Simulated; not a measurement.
# CH3AlSiSn at 2 levels of theory: results, times and hardware

CH3AlSiSn has 7 atoms, and is taken here as neutral and with spin multiplicity 1. A run at the r²SCAN-D4/def2-SVP level (91 basis functions) took 3.6 s, on 1 thread of an Arm Neoverse V1. Every run below took under ten seconds.

Neighbour distances include: Sn–Si 2.53 Å, Al–Sn 2.68 Å, Si–C 1.78 Å, Al–C 1.92 Å. Single points, computed with an electronic-structure code. Each run used 1 thread of an Arm Neoverse V1.
- r²SCAN-D4 (def2-SVP, 91 functions; no search from other starts; core potential): 3.6 s; energy −785.81371 hartree
- HF (STO-3G, 53 functions): 1.2 s; energy −6526.83866 hartree

No cost ratio is given, since the runs differ in settings.

The r²SCAN-D4/def2-SVP run was launched with `dft run input.yaml --threads 1 --pin off --max-ram 2610MiB --events-out events.jsonl --progress --plain --runs-dir runs`.

Times are wall-clock times, each measured once on a shared host, where other jobs can slow it. The program was a development build of December 2026, and later builds may differ in speed. Unless noted, its times include a search for a lower state from other starts. Results belong to these settings; their convergence is not shown here.
